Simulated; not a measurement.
BNH3F at 2 levels of theory: results, times and hardware

BNH3F has 6 atoms, and is taken here as neutral and with spin multiplicity 1. A geometry optimisation at the PBE0-D4/def2-SVP level (57 basis functions) took 37 s, on 1 thread of an Arm Neoverse V1.

Neighbour distances at the start: B–N 1.37 Å, F–H 0.93 Å, N–H 1.01 to 1.02 Å. No bond of normal length joins BNH2 and HF, which come within 2.38 Å. Geometry optimisation, run with an electronic-structure code. Settings: def2-SVP (57 functions). PBE0-D4 took 37 s on 1 thread of an Arm Neoverse V1. Result: energy −180.84931 hartree, dipole 7.12 D.

Neighbour distances at the start: B–N 1.37 Å, F–H 0.94 Å, N–H 1.03 Å. No bond of normal length joins BNH2 and HF, which come within 2.38 Å. Geometry optimisation, computed with an electronic-structure code. Settings: def2-SVP (57 functions). LDA took 11 s on 1 thread of an Arm Neoverse V2. Result: energy −179.82507 hartree, dipole 2.60 D.

The PBE0-D4 run was launched with:
    dft run input.yaml --threads 1 --pin off --max-ram 2048MiB --backend cpu --events-out ev --progress --plain --runs-dir out

Times are wall-clock times, each measured once on a host shared with other jobs, which makes it rough. The program was a development build of December 2026, and later builds may differ in speed. Unless noted, its times include a search for a lower state from other starts. Results belong to these settings; their convergence is not shown here.
